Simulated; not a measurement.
Timings for In2Ga2: PBE, PBE0 and more

In2Ga2 has 4 atoms, and is taken here with a charge of −1 and with spin multiplicity 2. A run at the PBE0-D4/def2-TZVPD level (220 basis functions) took 35 s, on 4 threads of an Arm Neoverse V2. Every run below took under a minute.

Neighbour distances: In–In 3.50 Å, In–Ga 2.60 to 2.82 Å. Single points, computed with an electronic-structure code. Settings: def2-TZVPD (220 functions); unrestricted; no search from other starts; core potential. Each one ran with 4 threads of an Arm Neoverse V2.

Method     Energy (hartree)  Wall time  Notes
PBE-D4     −4229.54050       7.0 s      started from an earlier run
r²SCAN-D4  −4230.21551       40 s       started from an earlier run
PBE0-D4    −4229.59119       35 s

No ratio to PBE-D4 is drawn for r²SCAN-D4 or PBE0-D4, because of different settings or a start from an earlier run.

The PBE0-D4 run was launched with:
    dft run in.yaml --threads 4 --pin off --events-out ev --progress --plain --max-ram 4787MiB

Times are wall-clock times, each measured once on a shared host, where other jobs can slow it. The times of the program are those of a development build of December 2026. Results belong to these settings; their convergence is not shown here.
